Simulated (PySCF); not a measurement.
GeSiNH5S at 2 levels of theory: results, times and hardware

GeSiNH5S (SMILES [NH2][Ge][S][SiH3]) has 9 atoms, and is taken here as neutral and with spin multiplicity 1. An NMR calculation at the PBE0/pcSseg-1 level (131 basis functions) finished in 32 s in PySCF, on 1 thread of an Intel Xeon at 2.5 GHz.

Neighbour distances include: Ge–S 2.28 Å, Ge–N 1.80 Å, Si–S 2.14 Å, Si–H 1.46 to 1.47 Å. NMR calculations, run with PySCF 2.14.0 (with in-house routines). Settings: density fitting. Each run used 1 thread of an Intel Xeon at 2.5 GHz.

Method  Basis                      Mean H shielding (ppm)  HOMO–LUMO gap (eV)  Wall time  Notes
BLYP    def2-TZVP (183 functions)  26.82                   3.58                48 s
PBE0    pcSseg-1 (131 functions)   26.58                   5.42                32 s       also field gradients

No cost ratio is given, since the runs differ in settings.

Each time is the wall time of a single run on a shared host, where other jobs can slow it. The results hold for the settings shown, and need not be converged.
